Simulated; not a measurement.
# The cost of calculations on C3H9LiOSi

C3H9LiOSi (SMILES [Li][O][Si](C)(C)C) has 15 atoms, and is taken here as neutral and with spin multiplicity 1. A run at the CCSD(T)/def2-TZVPP level (311 basis functions) took 17 s, on one NVIDIA H100 GPU and 2 threads of an AMD EPYC 7R13 (Zen 3). Every run below took under a minute.

Neighbour distances: Si–O 1.60 Å, Si–C 1.88 Å, Li–O 1.62 Å, C–H 1.09 Å. Single points, computed with an electronic-structure code. Hardware for each run: one NVIDIA H100 GPU and 2 threads of an AMD EPYC 7R13 (Zen 3).

| Method | Basis | Energy (hartree) | Correlation energy (hartree) | HOMO–LUMO gap (eV) | Dipole (D) | Wall time | Notes |
| --- | --- | --- | --- | --- | --- | --- | --- |
| LDA | def2-TZVPP (311 functions) | −489.21350 | – | 3.81 | – | 7.5 s |  |
| revPBE-D4 | def2-TZVPP (311 functions) | −492.09933 | – | 3.31 | – | 8.0 s |  |
| B97M-V | def2-TZVPP (311 functions) | −492.13227 | – | 3.98 | – | 10 s |  |
| r²SCAN-D4 | def2-TZVPP (311 functions) | −492.05843 | – | 4.45 | 6.73 | 11 s | also forces |
| CAM-B3LYP-D4 | def2-TZVPP (311 functions) | −492.11005 | – | 7.18 | – | 8.0 s |  |
| HSE06-D4 | def2-TZVPP (311 functions) | −491.81324 | – | 4.69 | – | 12 s |  |
| PBE0-D4 | def2-TZVPP (311 functions) | −491.83282 | – | 5.37 | – | 8.1 s |  |
| B2PLYP | def2-TZVPP (311 functions) | −491.90823 | – | – | – | 11 s | 9 frozen orbitals |
| MP2 | def2-QZVPP (603 functions) | −491.33863 | −1.00801 | – | – | 13 s | 9 frozen orbitals |
| RPA@PBE | def2-TZVPP (311 functions) | −491.83339 | −1.57986 | – | – | 10 s | 9 frozen orbitals |
| CCSD(T) | def2-TZVPP (311 functions) | −491.34269 | −1.03197 | – | – | 17 s | 9 frozen orbitals |

No ratio to LDA/def2-TZVPP is drawn for the higher levels, because of different settings or a GPU on a shared host.

The CCSD(T)/def2-TZVPP run was launched with `dft run in.yaml --threads 2 --pin off --events-out ev --progress --plain --max-ram 32768MiB --backend cuda --devices 0, --max-vram 18GiB`.

Each time is the wall time of a single run on a host shared with other jobs, which makes it rough. Other jobs may have used the GPU too. The program was a development build of December 2026, and later builds may differ in speed. Unless noted, its times include a search for a lower state from other starts. Results belong to these settings; their convergence is not shown here.
